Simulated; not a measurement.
# Timings for K7YTa8O24: r²SCAN and HSE06

The system is a supercell of composition K7YTa8O24 with a charge of +2 per cell. A run at the HSE06 level (40 atoms, 1×1×1 shifted k mesh) needed 75 s, on 7 threads of an Arm Neoverse V2. Every run below took under five minutes.

Cell: 40 atoms, edges of 7.971 Å, angles of 90°, 12.66 Å³ per atom. Single points with forces, populations and analysis of states, run with an electronic-structure code. Settings: a 1×1×1 shifted k mesh; no spin polarisation; symmetry off. Each one ran with 7 threads of an Arm Neoverse V2.

| Method | Basis | Gap (eV) | Largest force (eV/Å) | Wall time |
| --- | --- | --- | --- | --- |
| r²SCAN | PAW, 500 eV | 3.49 | 0.186 | 14 s |
| HSE06 | PAW, 420 eV | 4.55 | 0.156 | 75 s |

No ratio is drawn from the two times, since the runs differ in settings.

The HSE06 run was launched with `dft run in.yaml --threads 7 --pin off --max-ram 13300MiB --runs-dir r --events-out ev --progress --plain`.

Times are wall-clock times, each measured once on a host shared with other jobs, which makes it rough. The times of the program are those of a development build of December 2026. Gaps lie between the cell's highest filled and lowest empty level on the k mesh. The 1×1×1 mesh is coarse, and a denser one would cost more. Results belong to these settings; their convergence is not shown here.
